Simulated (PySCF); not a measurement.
# The cost of calculations on C6H11As

C6H11As (SMILES CC#CC[As](C)C) has 18 atoms, and is taken here as neutral and with spin multiplicity 1. An NMR calculation at the PBE0/pcSseg-1 level (198 basis functions) needed 34 s in PySCF, on 1 thread of an Arm Neoverse V2. Every run below took under a minute.

Neighbour distances: C–As 1.96 to 2.00 Å, C–C 1.21 to 1.45 Å, C–H 1.10 Å. NMR calculations, computed with PySCF 2.14.0 (with in-house routines). Settings: pcSseg-1 (198 functions); density fitting. Hardware for each run: 1 thread of an Arm Neoverse V2.

| Method | Mean C shielding (ppm) | Mean H shielding (ppm) | HOMO–LUMO gap (eV) | Wall time | Notes |
| --- | --- | --- | --- | --- | --- |
| PBE | 142.7 | 29.84 | 5.34 | 40 s |  |
| PBE0 | 148.1 | 29.82 | 7.39 | 34 s | continuum solvent, dichloromethane |

No cost ratio is given, since the runs differ in settings.

Times are wall-clock times, each measured once on a host shared with other jobs, which makes it rough. The results hold for the settings shown, and need not be converged.
